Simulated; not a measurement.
# Zn7Te6: results and run times by method

Zn7Te6 has 13 atoms, and is taken here with a charge of +1 and with spin multiplicity 2. A run at the RPA@PBE/def2-SVP level (373 basis functions) needed 14 s, on one NVIDIA H100 GPU and 2 threads of an AMD EPYC 7R13 (Zen 3), building on an earlier run. Every run below took under a minute.

Neighbour distances: Zn–Te 2.56 to 2.74 Å, Zn–Zn 2.51 to 3.03 Å. Single points, computed with an electronic-structure code. Settings: unrestricted; no search from other starts; core potential; started from an earlier run. Hardware for each run: one NVIDIA H100 GPU and 2 threads of an AMD EPYC 7R13 (Zen 3).

| Method | Basis | Energy (hartree) | Correlation energy (hartree) | Wall time | Notes |
| --- | --- | --- | --- | --- | --- |
| PBE-D4 | def2-SVP (373 functions) | −14060.52079 | – | 6.5 s |  |
| r²SCAN-D4 | def2-TZVP (636 functions) | −14064.82475 | – | 13 s | density fitting |
| PBE0-D4 | def2-SVP (373 functions) | −14060.82091 | – | 13 s |  |
| MP2 | def2-SVP (373 functions) | −14048.00620 | −2.80225 | 11 s | 87 frozen orbitals |
| RPA@PBE | def2-SVP (373 functions) | −14048.68101 | −3.70368 | 14 s | 87 frozen orbitals |

No ratio to PBE-D4/def2-SVP is drawn for the higher levels, because of different settings or a start from an earlier run.

The RPA@PBE/def2-SVP run was launched with `dft run in.yaml --threads 2 --pin off --events-out ev --progress --plain --max-ram 32768MiB --backend cuda --devices 0, --max-vram 18GiB`.

Times are wall-clock times, each measured once on a host shared with other jobs, which makes it rough. Other jobs may have used the GPU too. The program was a development build of December 2026, and later builds may differ in speed. Results belong to these settings; their convergence is not shown here.
